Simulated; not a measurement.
# The cost of calculations on CaIn15O23

The system is a supercell of composition CaIn15O23. A run at the HSE06 level (39 atoms, 1×1×1 shifted k mesh) took 2.2 min, on 8 threads of an Arm Neoverse V2, building on an earlier run. Every run below took under five minutes.

Cell: 39 atoms, edges of 8.910 Å, angles of 109.5°, 13.96 Å³ per atom. Single points with forces, run with an electronic-structure code. Settings: a 1×1×1 shifted k mesh; spin-polarised; total moment held. Each run used 8 threads of an Arm Neoverse V2.

| Method | Basis | Gap (eV) | Largest force (eV/Å) | Net moment (μB) | Wall time | Notes |
| --- | --- | --- | --- | --- | --- | --- |
| PBE | PAW (an earlier set), 550 eV | 0.60 | 0.023 | 1.00 | 15 s |  |
| r²SCAN | PAW (an earlier set), 500 eV | 0.92 | 0.215 | 1.00 | 21 s |  |
| HSE06 | PAW (an earlier set), 420 eV | 1.43 | 0.301 | 1.00 | 2.2 min | started from an earlier run; also populations, field gradients and analysis of states |

No ratio to PBE is drawn for r²SCAN or HSE06, since the runs differ in settings.

The HSE06 run was launched with `dft run input.yaml --threads 8 --pin off --max-ram 18841MiB --backend cpu --events-out ev --progress --plain --runs-dir out`.

Times are wall-clock times, each measured once on a host shared with other jobs, which makes it rough. The program was a development build of December 2026, and later builds may differ in speed. With spin, its times can include a search for a lower state. Gaps lie between the cell's highest filled and lowest empty level on the k mesh. The 1×1×1 mesh is coarse, and a denser one would cost more. Results belong to these settings; their convergence is not shown here.
